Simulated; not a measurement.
The cost of calculations on CH7AlOSi2

CH7AlOSi2 (SMILES [SiH3][AlH][SiH]1CO1) has 12 atoms, and is taken here as neutral and with spin multiplicity 1. A run at the CCSD(T)/def2-TZVPP level (286 basis functions) finished in 3.2 min, on 4 threads of an Arm Neoverse V2. Every run below took under five minutes.

Neighbour distances include: Al–Si 2.43 to 2.45 Å, Si–O 1.69 Å, Si–C 1.83 Å, C–O 1.44 Å. Single points, run with an electronic-structure code. Each one ran with 4 threads of an Arm Neoverse V2.

Method     Basis                       Energy (hartree)  Correlation energy (hartree)  HOMO–LUMO gap (eV)  Dipole (D)  Wall time  Notes
LDA        def2-TZVPP (286 functions)  −934.67600        –                             2.64                –           1.6 s
BLYP-D4    def2-TZVPP (286 functions)  −938.97014        –                             2.71                –           2.9 s
B97M-V     def2-TZVPP (286 functions)  −938.76506        –                             3.00                –           12 s
r²SCAN-D4  def2-TZVPP (286 functions)  −938.84899        –                             3.08                1.64        6.0 s      also forces
HSE06-D4   def2-TZVPP (286 functions)  −938.48240        –                             3.75                –           4.6 s
LC-ωPBE    def2-TZVPP (286 functions)  −938.64916        –                             9.02                –           3.5 s
PBE0-D4    def2-TZVPP (286 functions)  −938.50812        –                             4.50                –           4.3 s
PBE-QIDH   def2-TZVPP (286 functions)  −938.21857        –                             –                   –           7.5 s      17 frozen orbitals
MP2        def2-QZVPP (534 functions)  −937.42892        −0.77823                      –                   –           26 s       17 frozen orbitals
RPA@PBE    def2-TZVPP (286 functions)  −937.83031        −1.28481                      –                   –           7.0 s      17 frozen orbitals
CCSD(T)    def2-TZVPP (286 functions)  −937.43701        −0.81662                      –                   –           3.2 min    17 frozen orbitals

On like hardware and at like settings, PBE-QIDH/def2-TZVPP took about 4.6 times as long as LDA/def2-TZVPP, RPA@PBE/def2-TZVPP about 4.2 times and CCSD(T)/def2-TZVPP about 120 times. No ratio to LDA/def2-TZVPP is drawn for r²SCAN-D4/def2-TZVPP or MP2/def2-QZVPP, since the runs differ in settings.

The CCSD(T)/def2-TZVPP run was launched with:
    dft run in.yaml --threads 4 --pin off --events-out ev --progress --plain --max-ram 10444MiB

Times are wall-clock times, each measured once on a shared host, where other jobs can slow it. The times of the program are those of a development build of December 2026. Unless noted, its times include a search for a lower state from other starts. Results belong to these settings; their convergence is not shown here.
